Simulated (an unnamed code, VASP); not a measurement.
# How long does r²SCAN take for KGaCl4?

The system is a crystal of composition KGaCl4. A relaxation of cell and atoms at the r²SCAN+rVV10 level (6 atoms, 4×6×4 k mesh) finished in 4.5 min in the unnamed code, on 2 threads of an AMD EPYC 7R13 (Zen 3).

Starting cell: 6 atoms, space group P2/m, edges of 6.768, 3.676 and 7.603 Å, angles of 90°, 111.8° and 90°, 29.28 Å³ per atom. Relaxation of cell and atoms, computed with the unnamed code. Further output: fields on a grid. Settings: plane waves to 500 eV with PAW; a 4×6×4 k mesh; no spin polarisation. r²SCAN+rVV10 took 4.5 min on 2 threads of an AMD EPYC 7R13 (Zen 3). Result: relaxed volume 26.53 Å³/atom, gap 3.43 eV.

The cell is the same as at the start above. Single point with forces and stress, run with VASP 6.6.1. Settings: plane waves to 500 eV with PAW (Cl, Ga_d, K_sv); a 4×6×4 k mesh; no spin polarisation. PBEsol result: gap 3.04 eV, pressure 0.0 GPa, largest force 0.018 eV/Å.

The r²SCAN+rVV10 run was launched with `dft run input.yaml --threads 2 --pin off --max-ram 29491MiB --backend cpu --events-out ev --progress --plain --runs-dir out`.

Each time is the wall time of a single run on a shared host, where other jobs can slow it. The unnamed code was a development build of December 2026, and later builds may differ in speed. Gaps are read on the k mesh, which can miss the band edges. The results hold for the settings shown, and need not be converged.
